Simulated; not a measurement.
# In20CAs20O: results and run times by method

The system is a slab of composition In20CAs20O. A run at the HSE06-D3(BJ) level (42 atoms, 2×2×1 k mesh) finished in 2.0 min, on one NVIDIA H100 GPU and 2 threads of an AMD EPYC 7R13 (Zen 3). Every run below took under five minutes.

Cell: 42 atoms, edges of 8.567, 12.116 and 24.067 Å, angles of 90°. Single points, computed with an electronic-structure code. Settings: a 2×2×1 k mesh; no spin polarisation. Hardware for each run: one NVIDIA H100 GPU and 2 threads of an AMD EPYC 7R13 (Zen 3).

| Method | Basis | Gap (eV) | Largest force (eV/Å) | Wall time | Notes |
| --- | --- | --- | --- | --- | --- |
| PBE | PAW, 420 eV | 0.31 | 1.156 | 4.2 s | also forces |
| revPBE-D3(BJ) | PAW, 420 eV | 0.36 | 1.057 | 3.8 s | also forces |
| r²SCAN | PAW, 500 eV | 0.55 | 1.223 | 6.3 s | also forces |
| HSE06-D3(BJ) | PAW, 420 eV | 0.85 | – | 2.0 min |  |

No ratio to PBE is drawn for r²SCAN or HSE06-D3(BJ), since the runs differ in settings. The gap is 0.54 eV wider with HSE06-D3(BJ) than with PBE. The forces show that the atoms are well away from equilibrium.

Each time is the wall time of a single run on a shared host, where other jobs can slow it. Other jobs may have used the GPU too. The times of the program are those of a development build of December 2026. Gaps lie between the cell's highest filled and lowest empty level on the k mesh. The results hold for the settings shown, and need not be converged.
